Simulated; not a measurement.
CaTl7: results and run times by method

The system is a crystal of composition CaTl7. A run at the r²SCAN level (8 atoms, 8×8×8 k mesh) took 6.9 min, on 1 thread of an Arm Neoverse N1. Every run below took under ten minutes.

Cell: 8 atoms, space group Fm-3m, edges of 7.003 Å, angles of 60°, 30.36 Å³ per atom. Single points with forces and stress, computed with an electronic-structure code. Settings: no spin polarisation. Each one ran with 1 thread of an Arm Neoverse N1.

Method  Basis        k mesh  Gap (eV)  Pressure (GPa)  Wall time  Notes
PBE     PAW, 420 eV  4×4×4   none      0.0             11 s
r²SCAN  PAW, 500 eV  8×8×8   none      −1.3            6.9 min    also bands on a path, DOS, Bader charges, populations and fields on a grid

No cost ratio is given, since the runs differ in settings.

The r²SCAN run was launched with:
    dft run input.yaml --threads 1 --pin off --max-ram 2560MiB --backend cpu --events-out ev --progress --plain --runs-dir out

Times are wall-clock times, each measured once on a shared host, where other jobs can slow it. The program was a development build of December 2026, and later builds may differ in speed. The results hold for the settings shown, and need not be converged.
